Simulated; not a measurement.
# C6H10Zr: results and run times by method

C6H10Zr has 17 atoms, and is taken here as neutral and with spin multiplicity 3, which need not be its ground state. A run at the PBE0-D4/def2-TZVP level (286 basis functions) finished in 5.0 s, on one NVIDIA H100 GPU and 2 threads of an AMD EPYC 7R13 (Zen 3).

Neighbour distances: Zr–C 2.47 to 2.49 Å, C–C 1.42 to 1.50 Å, Zr–H 1.87 to 1.88 Å, C–H 1.10 to 1.11 Å. Single points, run with an electronic-structure code. Settings: def2-TZVP (286 functions); unrestricted; no search from other starts; core potential. Each run used one NVIDIA H100 GPU and 2 threads of an AMD EPYC 7R13 (Zen 3).

| Method | Energy (hartree) | Wall time | Notes |
| --- | --- | --- | --- |
| PBE-D4 | −281.34183 | 4.7 s | started from an earlier run |
| r²SCAN-D4 | −281.51684 | 7.5 s | started from an earlier run |
| PBE0-D4 | −281.34184 | 5.0 s |  |

No ratio to PBE-D4 is drawn for r²SCAN-D4 or PBE0-D4, because of different settings or a start from an earlier run.

The PBE0-D4 run was launched with `dft run in.yaml --threads 2 --pin off --events-out ev --progress --plain --max-ram 20480MiB --backend cuda --devices 0, --max-vram 18GiB`.

Each time is the wall time of a single run on a host shared with other jobs, which makes it rough. Other jobs may have used the GPU too. The times of the program are those of a development build of December 2026. The results hold for the settings shown, and need not be converged.
